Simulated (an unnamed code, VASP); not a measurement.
# Be4SeO7 at 2 levels of theory: results, times and hardware

The system is a crystal of composition Be4SeO7. A relaxation of cell and atoms at the r²SCAN level (12 atoms, 8×8×8 k mesh) needed 2.0 min in the unnamed code, on 2 threads of an Arm Neoverse V2, building on an earlier run.

Starting cell: 12 atoms, space group F-43m, edges of 5.184 Å, angles of 60°, 8.21 Å³ per atom. Relaxation of cell and atoms, computed with the unnamed code. Further output: DOS, Bader charges, populations and fields on a grid. Settings: plane waves to 500 eV with PAW; an 8×8×8 k mesh; no spin polarisation; started from an earlier run. r²SCAN took 2.0 min on 2 threads of an Arm Neoverse V2. Result: relaxed volume 8.43 Å³/atom, gap 0.78 eV.

Another cell: 12 atoms, space group F-43m, edges of 5.283 Å, angles of 60°, 8.69 Å³ per atom. Single point with forces and stress, computed with VASP 6.6.1. Settings: plane waves to 520 eV with PAW (Be, O, Se); a 4×4×4 k mesh; no spin polarisation; revPBE with 1 MPI rank on an Intel Xeon 6975P-C (Granite Rapids). Result: no gap, pressure 4.4 GPa, largest force 1.456 eV/Å.

The forces show that the atoms are well away from equilibrium. A busy host probably lengthened the run of revPBE.

The r²SCAN run was launched with `dft run input.yaml --threads 2 --pin off --max-ram 3584MiB --backend cpu --events-out ev --progress --plain --runs-dir out`.

Times are wall-clock times, each measured once on a host shared with other jobs, which makes it rough. The times of the unnamed code are those of a development build of December 2026. Gaps are read on the k mesh, which can miss the band edges. Results belong to these settings; their convergence is not shown here.
